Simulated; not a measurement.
Timings for Li2PdGe: PBE and r²SCAN

The system is a crystal of composition Li2PdGe. A relaxation of cell and atoms at the r²SCAN level (4 atoms, 14×14×14 k mesh) needed 82 s, on 1 thread of an Arm Neoverse V2. Every run below took under five minutes.

Starting cell: 4 atoms, space group F-43m, edges of 4.253 Å, angles of 60°, 13.60 Å³ per atom. Relaxations of cell and atoms, run with an electronic-structure code. Settings: a 14×14×14 k mesh; no spin polarisation.

Method  Basis        Relaxed volume (Å³/atom)  Gap (eV)  Wall time  Hardware
PBE     PAW, 420 eV  14.00                     none      72 s       1 thread, Arm Neoverse N1
r²SCAN  PAW, 500 eV  13.66                     none      82 s       1 thread, Arm Neoverse V2

No cost ratio is given, since the runs differ in hardware and settings.

The r²SCAN run was launched with:
    dft run input.yaml --threads 1 --pin off --max-ram 2560MiB --backend cpu --events-out ev --progress --plain --runs-dir out

Times are wall-clock times, each measured once on a host shared with other jobs, which makes it rough. The times of the program are those of a development build of December 2026. The results hold for the settings shown, and need not be converged.
